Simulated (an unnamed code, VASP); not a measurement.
# LiGaCl2: results and run times by method

The system is a crystal of composition LiGaCl2. A run at the r²SCAN0 level (4 atoms, 6×6×6 k mesh) took 6.2 min in the unnamed code, on 2 threads of an Intel Xeon Platinum 8259CL (Cascade Lake).

Cell: 4 atoms, space group R-3m, edges of 3.563, 3.563 and 6.250 Å, angles of 73.4°, 106.6° and 120°, 16.22 Å³ per atom. Single point with forces, stress, bands on a path, DOS, Bader charges, populations and fields on a grid, run with the unnamed code. Settings: plane waves to 500 eV with PAW; a 6×6×6 k mesh; no spin polarisation. r²SCAN0 took 6.2 min on 2 threads of an Intel Xeon Platinum 8259CL (Cascade Lake). Result: gap 2.45 eV, pressure 25.3 GPa, largest force 3.716 eV/Å.

The forces show that the atoms are well away from equilibrium.

The cell is the same as above. Single point with forces, stress and fields on a grid, run with VASP 6.6.1. Settings: plane waves to 830 eV with PAW (Cl, Ga_d, Li_sv); an 8×8×8 k mesh; no spin polarisation; r²SCAN with 1 MPI rank on an Intel Xeon Platinum 8488C (Sapphire Rapids). Result: gap 1.31 eV, pressure 24.5 GPa, largest force 3.623 eV/Å.

The forces show that the atoms are well away from equilibrium.

The r²SCAN0 run was launched with `dft run input.yaml --threads 2 --pin off --max-ram 5120MiB --backend cpu --events-out ev --progress --plain --runs-dir out`.

Each time is the wall time of a single run on a host shared with other jobs, which makes it rough. The unnamed code was a development build of December 2026, and later builds may differ in speed. Gaps are read on the k mesh, which can miss the band edges. Results belong to these settings; their convergence is not shown here.
